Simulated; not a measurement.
# How long does PBE0 take for C2H2FGaMg?

C2H2FGaMg has 7 atoms, and is taken here as neutral and with spin multiplicity 3, which need not be its ground state. A run at the PBE0/def2-TZVPD level (221 basis functions) needed 15 s, on 2 threads of an Arm Neoverse V2. Every run below took under a minute.

Neighbour distances include: Mg–Ga 3.10 Å, Ga–F 2.00 Å, Ga–C 2.35 Å, Mg–F 1.91 Å. Single point, computed with an electronic-structure code. Settings: def2-TZVPD (221 functions); unrestricted. PBE0 took 15 s on 2 threads of an Arm Neoverse V2. Result: energy −2301.61287 hartree.

Another geometry was used too. Neighbour distances include: Mg–Ga 3.15 Å, Ga–F 2.08 Å, Ga–C 2.46 Å, Mg–F 1.91 Å. Single point, computed with an electronic-structure code. Settings: def2-SVP (102 functions); unrestricted; no search from other starts. r²SCAN-D4 took 4.2 s on 2 threads of an Arm Neoverse V2. Result: energy −2301.50757 hartree.

The PBE0/def2-TZVPD run was launched with `dft run input.yaml --threads 2 --pin off --max-ram 4350MiB --events-out events.jsonl --progress --plain --runs-dir runs`.

Each time is the wall time of a single run on a shared host, where other jobs can slow it. The times of the program are those of a development build of December 2026. Unless noted, its times include a search for a lower state from other starts. Results belong to these settings; their convergence is not shown here.
